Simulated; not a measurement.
# Timings for Mg2Rh: PBE and r²SCAN

The system is a crystal of composition Mg2Rh. A relaxation of cell and atoms at the r²SCAN level (3 atoms, 6×6×4 k mesh) took 37 s, on 1 thread of an Arm Neoverse V2. Every run below took under a minute.

Starting cell: 3 atoms, space group P6/mmm, edges of 3.749, 3.749 and 4.048 Å, angles of 90°, 90° and 120°, 16.43 Å³ per atom. Relaxations of cell and atoms, run with an electronic-structure code. Settings: a 6×6×4 k mesh; no spin polarisation.
- PBE (plane waves to 420 eV with PAW): 12 s on 1 thread of an AMD EPYC 9B14 (Zen 4); relaxed volume 16.67 Å³/atom, no gap
- r²SCAN (plane waves to 500 eV with PAW): 37 s on 1 thread of an Arm Neoverse V2; relaxed volume 16.23 Å³/atom, no gap

No ratio is drawn from the two times, since the runs differ in hardware and settings.

The r²SCAN run was launched with `dft run input.yaml --threads 1 --pin off --max-ram 3072MiB --backend cpu --events-out ev --progress --plain --runs-dir out`.

Times are wall-clock times, each measured once on a host shared with other jobs, which makes it rough. The times of the program are those of a development build of December 2026. The results hold for the settings shown, and need not be converged.
